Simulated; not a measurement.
Ge32CH20O at 3 levels of theory: results, times and hardware

The system is a slab of composition Ge32CH20O. A run at the HSE06-D3(BJ) level (54 atoms, 1×1×1 k mesh) took 11 s, on one NVIDIA H100 GPU and 4 threads of an AMD EPYC 7R13 (Zen 3). Every run below took under a minute.

Cell: 54 atoms, edges of 11.316, 11.316 and 20.913 Å, angles of 90°. Single points, computed with an electronic-structure code. Settings: a 1×1×1 k mesh; no spin polarisation. Each run used one NVIDIA H100 GPU and 4 threads of an AMD EPYC 7R13 (Zen 3).

Method        Basis        Gap (eV)  Largest force (eV/Å)  Wall time  Notes
PBE-D3(BJ)    PAW, 420 eV  0.56      0.641                 2.3 s      also forces
r²SCAN+rVV10  PAW, 500 eV  0.67      0.662                 14 s       also forces
HSE06-D3(BJ)  PAW, 420 eV  1.09      –                     11 s

No ratio to PBE-D3(BJ) is drawn for r²SCAN+rVV10 or HSE06-D3(BJ), since the runs differ in settings. The gap is 0.53 eV wider with HSE06-D3(BJ) than with PBE-D3(BJ). The forces show that the atoms are well away from equilibrium.

Times are wall-clock times, each measured once on a shared host, where other jobs can slow it. Other jobs may have used the GPU too. The times of the program are those of a development build of December 2026. Gaps lie between the cell's highest filled and lowest empty level on the k mesh. Results belong to these settings; their convergence is not shown here.
